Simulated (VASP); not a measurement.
# Zn at 2 levels of theory: results, times and hardware

The system is a crystal of composition Zn. A relaxation of cell and atoms at the r²SCAN level (4 atoms, 6×6×4 k mesh) needed 69 min in VASP, with 1 MPI rank on an AMD EPYC 9R45 (Zen 5).

Starting cell: 4 atoms, space group Cmce, edges of 3.133, 3.133 and 7.048 Å, angles of 90°, 90° and 66.9°, 15.91 Å³ per atom. Relaxations of cell and atoms, run with VASP 6.6.1. Settings: a 6×6×4 k mesh; no spin polarisation.

| Method | Basis | Relaxed volume (Å³/atom) | Gap (eV) | Wall time | Hardware |
| --- | --- | --- | --- | --- | --- |
| PBE | PAW (Zn), 600 eV | 15.85 | none | 17 min | 1 MPI rank, Intel Xeon Platinum 8259CL (Cascade Lake) |
| r²SCAN | PAW (Zn), 550 eV | 14.46 | none | 69 min | 1 MPI rank, AMD EPYC 9R45 (Zen 5) |

No ratio is drawn from the two times, since the runs differ in hardware and settings. The time of r²SCAN includes a first relaxation with PBE, which took 11 min.

Each step of the r²SCAN run was launched with `mpirun -np 1 vasp_std > vasp.out`.

Times are wall-clock times, each measured once on a shared host, where other jobs can slow it. Results belong to these settings; their convergence is not shown here.
